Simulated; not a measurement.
What r²SCAN and CCSD(T) cost for C4H6O2S2

C4H6O2S2 (SMILES CSCC(=S)OC=O) has 14 atoms, and is taken here as neutral and with spin multiplicity 1. A run at the CCSD(T)/def2-SVP level (150 basis functions) finished in 50 s, on 4 threads of an Arm Neoverse V1. Every run below took under a minute.

Neighbour distances: C–S 1.64 to 1.84 Å, C–O 1.20 to 1.38 Å, C–C 1.50 Å, C–H 1.11 to 1.12 Å. Single points, computed with an electronic-structure code. Each run used 4 threads of an Arm Neoverse V1.

Method   Basis                       Energy (hartree)  Correlation energy (hartree)  Wall time  Notes
MP2      def2-TZVPP (354 functions)  −1101.33385       −1.46909                      16 s       16 frozen orbitals
CCSD(T)  def2-SVP (150 functions)    −1100.50234       −1.27140                      50 s       16 frozen orbitals

No cost ratio is given, since the runs differ in settings.

Another geometry was used too. Neighbour distances: C–S 1.63 to 1.84 Å, C–O 1.19 to 1.37 Å, C–C 1.48 Å, C–H 1.08 to 1.10 Å. Single point, run with an electronic-structure code. Settings: def2-SVP (150 functions); no search from other starts. r²SCAN-D4 took 2.6 s on 4 threads of an Arm Neoverse V1. Result: energy −1102.15260 hartree.

The CCSD(T)/def2-SVP run was launched with:
    dft run input.yaml --threads 4 --pin off --max-ram 7830MiB --events-out events.jsonl --progress --plain --runs-dir runs

Each time is the wall time of a single run on a shared host, where other jobs can slow it. The times of the program are those of a development build of December 2026. Unless noted, its times include a search for a lower state from other starts. Results belong to these settings; their convergence is not shown here.
